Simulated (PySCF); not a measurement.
The cost of calculations on C3H4FNOSi

C3H4FNOSi (SMILES C=CO[SiH](F)C#N) has 11 atoms, and is taken here as neutral and with spin multiplicity 1. An NMR calculation at the B97-2/pcSseg-1 level (146 basis functions) needed 14 s in PySCF, on 1 thread of an Arm Neoverse V2.

Neighbour distances include: Si–F 1.60 Å, Si–O 1.64 Å, Si–C 1.85 Å, C–O 1.36 Å. NMR calculations, run with PySCF 2.14.0 (with in-house routines). Settings: pcSseg-1 (146 functions); density fitting. Hardware for each run: 1 thread of an Arm Neoverse V2.

Method    Mean C shielding (ppm)  Mean H shielding (ppm)  HOMO–LUMO gap (eV)  Wall time
B97-D     59.9                    26.39                   4.41                16 s
PBE       56.9                    26.07                   4.32                17 s
B97-2     60.4                    26.32                   6.23                14 s
mPW1PW91  57.4                    26.21                   6.53                15 s
ωB97X-D   57.6                    26.27                   10.22               17 s

At the same numerical settings on the same kind of machine, ωB97X-D took about as long as PBE.

Times are wall-clock times, each measured once on a shared host, where other jobs can slow it. The results hold for the settings shown, and need not be converged.
